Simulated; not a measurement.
The cost of calculations on MoPO5

The system is a crystal of composition MoPO5. A run at the r²SCAN level (14 atoms, 5×5×4 k mesh) finished in 75 s, on 1 thread of an Intel Xeon 6975P-C (Granite Rapids), building on an earlier run.

Starting cell: 14 atoms, space group Cc, edges of 5.219, 5.219 and 7.359 Å, angles of 70.1°, 70.1° and 88.5°, 12.59 Å³ per atom. Relaxation of the atoms, run with an electronic-structure code. Further output: DOS, populations and fields on a grid. Settings: plane waves to 420 eV with PAW; a 4×4×3 k mesh; no spin polarisation; started from an earlier run. PBE took 63 s on 2 threads of an Intel Xeon 6975P-C (Granite Rapids). Result: no gap.

Another cell: 14 atoms, space group Cc, edges of 5.139, 5.139 and 7.246 Å, angles of 70.1°, 70.1° and 88.5°, 12.03 Å³ per atom. Single point with forces, stress, bands on a path, DOS, populations and fields on a grid, computed with an electronic-structure code. Settings: plane waves to 500 eV with PAW; a 5×5×4 k mesh; no spin polarisation; started from an earlier run. r²SCAN took 75 s on 1 thread of an Intel Xeon 6975P-C (Granite Rapids). Result: no gap, pressure 5.8 GPa, largest force 5.131 eV/Å.

The forces show that the atoms are well away from equilibrium.

The r²SCAN run was launched with:
    dft run input.yaml --threads 1 --pin off --max-ram 2560MiB --backend cpu --events-out ev --progress --plain --runs-dir out

Each time is the wall time of a single run on a shared host, where other jobs can slow it. The times of the program are those of a development build of December 2026. The results hold for the settings shown, and need not be converged.
